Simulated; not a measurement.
# The cost of calculations on CuSi32C32

The system is a supercell of composition CuSi32C32 with a charge of +1 per cell. A run at the HSE06 level (65 atoms, 1×1×1 shifted k mesh) took 25 s, on one NVIDIA H100 GPU and 4 threads of an AMD EPYC 7R13 (Zen 3). Every run below took under a minute.

Cell: 65 atoms, edges of 8.714 Å, angles of 90°, 10.18 Å³ per atom. Single point with forces, populations and analysis of states, computed with an electronic-structure code. Settings: plane waves to 420 eV with PAW; a 1×1×1 shifted k mesh; no spin polarisation; symmetry off. HSE06 took 25 s on one NVIDIA H100 GPU and 4 threads of an AMD EPYC 7R13 (Zen 3). Result: largest force 0.049 eV/Å.

At one k point in this cell, the results of HSE06 may be off.

Starting cell: 65 atoms, edges of 8.714 Å, angles of 90°, 10.18 Å³ per atom. Its atoms' positions may differ from those above. Relaxation of the atoms, computed with an electronic-structure code. Further output: populations. Settings: plane waves to 420 eV with PAW; a 1×1×1 shifted k mesh; no spin polarisation; symmetry off. PBEsol took 3.8 s on one NVIDIA GB200 GPU and 8 threads of an Arm Neoverse V2. Result: gap 2.30 eV.

The HSE06 run was launched with `dft run in.yaml --threads 4 --pin off --max-ram 58900MiB --runs-dir r --events-out ev --progress --plain --backend cuda --devices 0, --max-vram 37GiB`.

Each time is the wall time of a single run on a shared host, where other jobs can slow it. Other jobs may have used the GPU too. The program was a development build of December 2026, and later builds may differ in speed. Gaps lie between the cell's highest filled and lowest empty level on the k mesh. The 1×1×1 mesh is coarse, and a denser one would cost more. The results hold for the settings shown, and need not be converged.
